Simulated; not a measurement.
GaH5SO2 at 12 levels of theory: results, times and hardware

GaH5SO2 has 9 atoms, and is taken here as neutral and with spin multiplicity 1. A run at the CCSD(T)/def2-TZVPP level (222 basis functions) finished in 1.8 min, on 4 threads of an Arm Neoverse V2. Every run below took under five minutes.

Neighbour distances include: Ga–S 2.51 Å, Ga–O 1.94 Å, O–O 1.43 Å, Ga–H 1.55 to 1.56 Å. The geometry comes from a search for a transition state. Single points, computed with an electronic-structure code. Each one ran with 4 threads of an Arm Neoverse V2.

Method     Basis                       Energy (hartree)  Correlation energy (hartree)  HOMO–LUMO gap (eV)  Wall time  Notes
LDA        def2-TZVPP (222 functions)  −2471.00347       –                             –                   1.0 s
PBE-D4     def2-TZVPP (222 functions)  −2475.88520       –                             –                   1.6 s
B97M-V     def2-TZVPP (222 functions)  −2475.98005       –                             –                   7.0 s
r²SCAN-D4  def2-TZVPP (222 functions)  −2476.38921       –                             –                   3.7 s
HF         STO-3G (42 functions)       −2444.56727       –                             –                   0.15 s
B3LYP-D4   def2-TZVPP (222 functions)  −2476.57913       –                             –                   2.4 s
PBE0-D4    def2-TZVPP (222 functions)  −2475.94530       –                             7.05                2.4 s
ωB97M-V    def2-TZVPP (222 functions)  −2476.31100       –                             –                   7.5 s
B2PLYP     def2-TZVPP (222 functions)  −2475.90072       –                             –                   4.5 s      16 frozen orbitals
MP2        def2-QZVPP (423 functions)  −2474.67491       −1.23583                      –                   21 s       16 frozen orbitals
RPA@PBE    def2-TZVPP (222 functions)  −2474.78433       −1.48188                      –                   3.7 s      16 frozen orbitals
CCSD(T)    def2-TZVPP (222 functions)  −2474.37853       −0.99793                      –                   1.8 min    16 frozen orbitals

On like hardware and at like settings, B2PLYP/def2-TZVPP took about 2.7 times as long as PBE-D4/def2-TZVPP, RPA@PBE/def2-TZVPP about 2.2 times and CCSD(T)/def2-TZVPP about 67 times. No ratio to PBE-D4/def2-TZVPP is drawn for MP2/def2-QZVPP, since the runs differ in settings.

The CCSD(T)/def2-TZVPP run was launched with:
    dft run in.yaml --threads 4 --pin off --events-out ev --progress --plain --max-ram 9574MiB

Each time is the wall time of a single run on a host shared with other jobs, which makes it rough. The times of the program are those of a development build of December 2026. Unless noted, its times include a search for a lower state from other starts. Results belong to these settings; their convergence is not shown here.
